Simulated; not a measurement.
# Timings for C3H2ClF3O: r²SCAN, CCSD(T) and more

C3H2ClF3O (SMILES C=C(Cl)OC(F)(F)F) has 10 atoms, and is taken here as neutral and with spin multiplicity 1. A run at the CCSD(T)/def2-SVP level (126 basis functions) needed 29 s, on 2 threads of an Intel Xeon at 2.7 GHz. Every run below took under a minute.

Neighbour distances include: C–Cl 1.73 Å, C–F 1.32 to 1.33 Å, C–O 1.36 to 1.37 Å, C–C 1.33 Å. Single points, computed with an electronic-structure code. Hardware for each run: 2 threads of an Intel Xeon at 2.7 GHz.
- MP2 (def2-TZVPP, 287 functions; 12 frozen orbitals): 13 s; energy −949.28061 hartree, correlation energy −1.63016 hartree
- CCSD(T) (def2-SVP, 126 functions; 12 frozen orbitals): 29 s; energy −948.21632 hartree, correlation energy −1.32114 hartree

No ratio is drawn from the two times, since the runs differ in settings.

Another geometry was used too. Neighbour distances include: C–Cl 1.72 Å, C–F 1.33 to 1.34 Å, C–O 1.33 to 1.39 Å, C–C 1.32 Å. Single point, computed with an electronic-structure code. Settings: def2-SVP (126 functions); no search from other starts. r²SCAN-D4 took 2.5 s on 2 threads of an Intel Xeon at 2.7 GHz. Result: energy −949.68414 hartree.

The CCSD(T)/def2-SVP run was launched with `dft run input.yaml --threads 2 --pin off --max-ram 4350MiB --events-out events.jsonl --progress --plain --runs-dir runs`.

Times are wall-clock times, each measured once on a host shared with other jobs, which makes it rough. The times of the program are those of a development build of December 2026. Unless noted, its times include a search for a lower state from other starts. Results belong to these settings; their convergence is not shown here.
